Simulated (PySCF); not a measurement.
# C2H3GdN: results and run times by method

C2H3GdN has 7 atoms, and is taken here with a charge of +2 and with spin multiplicity 1. A run at the B3LYP level (88 basis functions) finished in 3.1 s in PySCF, on 2 threads of an AMD EPYC 9R14 (Zen 4), building on an earlier run.

Neighbour distances: Gd–N 2.43 Å, C–N 1.16 Å, C–C 1.43 Å, C–H 1.10 Å. Single points with forces, computed with PySCF 2.14.0. Settings: Gd lcecp-0-SVP with ECP54, N def2-SVP, C def2-SVP, H def2-SVP (88 functions); density fitting; 8 f electrons in the core, outside the multiplicity; started from an earlier run. Each run used 2 threads of an AMD EPYC 9R14 (Zen 4).

| Method | Energy (hartree) | HOMO–LUMO gap (eV) | Wall time |
| --- | --- | --- | --- |
| M06-L | −162.02350 | 6.39 | 5.3 s |
| B3LYP | −162.02784 | 6.84 | 3.1 s |

No ratio is drawn from the two times, because of a start from an earlier run.

The B3LYP run was launched with `OMP_NUM_THREADS=2 python run.py`.

Each time is the wall time of a single run on a host shared with other jobs, which makes it rough. Results belong to these settings; their convergence is not shown here.
